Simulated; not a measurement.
The cost of calculations on Mg32AsS31

The system is a supercell of composition Mg32AsS31. A run at the HSE06 level (64 atoms, 1×1×1 shifted k mesh) finished in 47 s, on one NVIDIA GB300 GPU and 8 threads of an Arm Neoverse V2.

Cell: 64 atoms, edges of 10.364 Å, angles of 90°, 17.39 Å³ per atom. Single point with forces, populations and analysis of states, computed with an electronic-structure code. Settings: plane waves to 420 eV with PAW; a 1×1×1 shifted k mesh; spin-polarised; symmetry off. HSE06 took 47 s on one NVIDIA GB300 GPU and 8 threads of an Arm Neoverse V2. Result: largest force 0.108 eV/Å.

At one k point in this cell, the results of HSE06 may be off.

Starting cell: 64 atoms, edges of 10.364 Å, angles of 90°, 17.39 Å³ per atom. Its atoms' positions may differ from those above. Relaxation of the atoms, computed with an electronic-structure code. Further output: populations. Settings: plane waves to 420 eV with PAW; a 1×1×1 shifted k mesh; spin-polarised; symmetry off. PBEsol took 8.2 s on one NVIDIA GB300 GPU and 8 threads of an Arm Neoverse V2. Result: gap 0.21 eV, net moment 1.00 μB.

The HSE06 run was launched with:
    dft run in.yaml --threads 8 --pin off --max-ram 118750MiB --runs-dir r --events-out ev --progress --plain --backend cuda --devices 0,

Each time is the wall time of a single run on a shared host, where other jobs can slow it. Other jobs may have used the GPU too. The program was a development build of December 2026, and later builds may differ in speed. With spin, its times can include a search for a lower state. Gaps lie between the cell's highest filled and lowest empty level on the k mesh. The results hold for the settings shown, and need not be converged.
